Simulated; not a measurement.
# Ge3Si2: results and run times by method

Ge3Si2 has 5 atoms, and is taken here as neutral and with spin multiplicity 3, which need not be its ground state. A run at the CCSD(T)/def2-SVP level (132 basis functions) needed 42 s, on 4 threads of an Intel Xeon at 2.6 GHz, building on an earlier run. Every run below took under a minute.

Neighbour distances: Ge–Si 2.43 to 2.59 Å, Si–Si 2.71 Å. Single points, computed with an electronic-structure code. Settings: unrestricted; no search from other starts; started from an earlier run. Each one ran with 4 threads of an Intel Xeon at 2.6 GHz.

| Method | Basis | Energy (hartree) | Correlation energy (hartree) | Wall time | Notes |
| --- | --- | --- | --- | --- | --- |
| PBE-D4 | def2-TZVP (218 functions) | −6808.81274 | – | 4.0 s |  |
| r²SCAN-D4 | def2-TZVP (218 functions) | −6809.93395 | – | 11 s |  |
| LC-ωPBE | def2-TZVP (218 functions) | −6808.91068 | – | 16 s |  |
| PBE0-D4 | def2-TZVP (218 functions) | −6808.99638 | – | 10 s |  |
| B2PLYP | def2-TZVP (218 functions) | −6808.65889 | – | 18 s | 37 frozen orbitals |
| MP2 | def2-TZVP (218 functions) | −6804.84635 | −0.92331 | 18 s | 37 frozen orbitals |
| CCSD(T) | def2-SVP (132 functions) | −6803.79127 | −0.86445 | 42 s | 37 frozen orbitals |

No ratio to PBE-D4/def2-TZVP is drawn for the higher levels, because of different settings or a start from an earlier run. ⟨S²⟩ of the unrestricted determinant reaches 2.20, against 2.00 for a pure spin state.

The CCSD(T)/def2-SVP run was launched with `dft run in.yaml --threads 4 --pin off --events-out ev --progress --plain --max-ram 4787MiB`.

Each time is the wall time of a single run on a host shared with other jobs, which makes it rough. The times of the program are those of a development build of December 2026. The results hold for the settings shown, and need not be converged.
